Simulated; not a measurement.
NbHOClF3 at 11 levels of theory: results, times and hardware

NbHOClF3 (SMILES [OH][Nb]([F])([F])([F])[Cl]) has 7 atoms, and is taken here as neutral and with spin multiplicity 1. A run at the CCSD(T)/def2-TZVPP level (236 basis functions) needed 4.2 min, on 4 threads of an AMD EPYC 7B13 (Zen 3). Every run below took under five minutes.

Neighbour distances: Nb–Cl 2.33 Å, Nb–F 1.84 Å, Nb–O 1.85 Å, O–H 0.96 Å. Single points, run with an electronic-structure code. Settings: core potential. Hardware for each run: 4 threads of an AMD EPYC 7B13 (Zen 3).

Method     Basis                       Energy (hartree)  Correlation energy (hartree)  HOMO–LUMO gap (eV)  Dipole (D)  Wall time  Notes
BLYP-D4    def2-TZVPP (236 functions)  −893.00579        –                             4.06                –           1.9 s
revPBE-D4  def2-TZVPP (236 functions)  −892.89137        –                             4.14                –           2.0 s
B97M-V     def2-TZVPP (236 functions)  −892.79914        –                             4.63                –           6.5 s
r²SCAN-D4  def2-TZVPP (236 functions)  −892.89413        –                             4.51                3.74        4.2 s      also forces
BHLYP-D4   def2-TZVPP (236 functions)  −892.76836        –                             8.38                –           3.0 s
HSE06-D4   def2-TZVPP (236 functions)  −892.48008        –                             5.46                –           3.3 s
PBE0-D4    def2-TZVPP (236 functions)  −892.50394        –                             6.24                –           2.9 s
B2PLYP     def2-TZVPP (236 functions)  −892.61673        –                             –                   –           5.5 s      9 frozen orbitals
MP2        def2-QZVPP (409 functions)  −891.93594        −1.80613                      –                   –           13 s       9 frozen orbitals
RPA@PBE    def2-TZVPP (236 functions)  −892.42803        −2.45335                      –                   –           5.5 s      9 frozen orbitals
CCSD(T)    def2-TZVPP (236 functions)  −891.80029        −1.70565                      –                   –           4.2 min    9 frozen orbitals

At the same numerical settings on the same kind of machine, B2PLYP/def2-TZVPP took about 2.9 times as long as BLYP-D4/def2-TZVPP, RPA@PBE/def2-TZVPP about 2.9 times and CCSD(T)/def2-TZVPP about 130 times. No ratio to BLYP-D4/def2-TZVPP is drawn for r²SCAN-D4/def2-TZVPP or MP2/def2-QZVPP, since the runs differ in settings.

The CCSD(T)/def2-TZVPP run was launched with:
    dft run in.yaml --threads 4 --pin off --events-out ev --progress --plain --max-ram 10444MiB

Each time is the wall time of a single run on a host shared with other jobs, which makes it rough. The times of the program are those of a development build of December 2026. Unless noted, its times include a search for a lower state from other starts. The results hold for the settings shown, and need not be converged.
